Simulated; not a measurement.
# The cost of calculations on C2H6Al2

C2H6Al2 has 10 atoms, and is taken here as neutral and with spin multiplicity 1. A run at the CCSD(T)/def2-TZVPP level (230 basis functions) took 1.7 min, on 2 threads of an Arm Neoverse V1. Every run below took under five minutes.

Neighbour distances include: Al–Al 2.53 Å, Al–C 1.86 to 2.09 Å, C–C 1.52 Å, Al–H 1.57 to 1.78 Å. Single points, run with an electronic-structure code. Hardware for each run: 2 threads of an Arm Neoverse V1.

| Method | Basis | Energy (hartree) | Correlation energy (hartree) | HOMO–LUMO gap (eV) | Dipole (D) | Wall time | Notes |
| --- | --- | --- | --- | --- | --- | --- | --- |
| LDA | def2-TZVPP (230 functions) | −561.80072 | – | 2.62 | – | 2.2 s |  |
| BLYP-D4 | def2-TZVPP (230 functions) | −564.63664 | – | 2.64 | – | 3.9 s |  |
| B97M-V | def2-TZVPP (230 functions) | −564.56229 | – | 2.99 | – | 17 s |  |
| r²SCAN-D4 | def2-TZVPP (230 functions) | −564.56271 | – | 3.04 | 0.86 | 9.0 s | also forces |
| HSE06-D4 | def2-TZVPP (230 functions) | −564.32327 | – | 3.53 | – | 5.5 s |  |
| PBE0-D4 | def2-TZVPP (230 functions) | −564.34083 | – | 4.29 | – | 5.5 s |  |
| r²SCANh-D4 | def2-TZVPP (230 functions) | −564.55515 | – | 3.63 | – | 8.5 s |  |
| PBE-QIDH | def2-TZVPP (230 functions) | −564.14360 | – | – | – | 10 s | 12 frozen orbitals |
| MP2 | def2-QZVPP (434 functions) | −563.59447 | −0.54579 | – | – | 35 s | 12 frozen orbitals |
| RPA@PBE | def2-TZVPP (230 functions) | −563.89171 | −0.90940 | – | – | 10 s | 12 frozen orbitals |
| CCSD(T) | def2-TZVPP (230 functions) | −563.60891 | −0.57800 | – | – | 1.7 min | 12 frozen orbitals |

On like hardware and at like settings, PBE-QIDH/def2-TZVPP took about 4.6 times as long as LDA/def2-TZVPP, RPA@PBE/def2-TZVPP about 4.6 times and CCSD(T)/def2-TZVPP about 47 times. No ratio to LDA/def2-TZVPP is drawn for r²SCAN-D4/def2-TZVPP or MP2/def2-QZVPP, since the runs differ in settings.

The CCSD(T)/def2-TZVPP run was launched with `dft run in.yaml --threads 2 --pin off --events-out ev --progress --plain --max-ram 4352MiB`.

Times are wall-clock times, each measured once on a shared host, where other jobs can slow it. The times of the program are those of a development build of December 2026. Unless noted, its times include a search for a lower state from other starts. Results belong to these settings; their convergence is not shown here.
